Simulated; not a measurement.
# What HF and r²SCAN cost for CH5Al2Cl

CH5Al2Cl (SMILES [CH3][Al+][AlH2-][Cl]) has 9 atoms, and is taken here as neutral and with spin multiplicity 1. A run at the r²SCAN-D4/def2-SVP level (93 basis functions) needed 1.4 s, on 1 thread of an Intel Xeon 6975P-C (Granite Rapids).

Neighbour distances include: Al–Cl 2.04 Å, Al–Al 2.56 Å, Al–C 1.99 Å, Al–H 1.58 Å. Single points, computed with an electronic-structure code. Each run used 1 thread of an Intel Xeon 6975P-C (Granite Rapids).

| Method | Basis | Energy (hartree) | HOMO–LUMO gap (eV) | Wall time | Notes |
| --- | --- | --- | --- | --- | --- |
| r²SCAN-D4 | def2-SVP (93 functions) | −985.75984 | 3.06 | 1.4 s | no search from other starts |
| HF | STO-3G (37 functions) | −972.99348 | – | 0.14 s |  |

No cost ratio is given, since the runs differ in settings.

The r²SCAN-D4/def2-SVP run was launched with `dft run input.yaml --threads 1 --pin off --max-ram 2610MiB --events-out events.jsonl --progress --plain --runs-dir runs`.

Each time is the wall time of a single run on a shared host, where other jobs can slow it. The program was a development build of December 2026, and later builds may differ in speed. Unless noted, its times include a search for a lower state from other starts. The results hold for the settings shown, and need not be converged.
